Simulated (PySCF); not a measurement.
# How long does PBE0 take for C5H9ClO2?

C5H9ClO2 (SMILES CC1OCOC1CCl) has 17 atoms, and is taken here as neutral and with spin multiplicity 1. A TDDFT calculation at the PBE0/def2-SVPD level (245 basis functions) finished in 48 s in PySCF, on 1 thread of an Arm Neoverse V2. Every run below took under five minutes.

Neighbour distances: C–Cl 1.77 Å, C–O 1.40 to 1.42 Å, C–C 1.52 to 1.54 Å, C–H 1.09 to 1.10 Å. TDDFT calculation with polarisability, run with PySCF 2.14.0 (with in-house routines). Settings: def2-SVPD (245 functions); density fitting. PBE0 (6 singlets and 2 triplets) took 48 s on 1 thread of an Arm Neoverse V2. Result: lowest singlet excitation 6.87 eV, HOMO–LUMO gap 7.93 eV.

Another geometry was used too. Neighbour distances: C–Cl 1.78 Å, C–O 1.40 to 1.42 Å, C–C 1.51 to 1.54 Å, C–H 1.10 to 1.11 Å. TDDFT calculation with polarisability, computed with PySCF 2.14.0 (with in-house routines). Settings: def2-SVPD (245 functions); density fitting; continuum solvent, chloroform. CAM-B3LYP (6 singlets) took 1.9 min on 1 thread of an Intel Xeon at 2.5 GHz. Result: lowest singlet excitation 7.28 eV, HOMO–LUMO gap 10.23 eV.

Each time is the wall time of a single run on a shared host, where other jobs can slow it. Results belong to these settings; their convergence is not shown here.
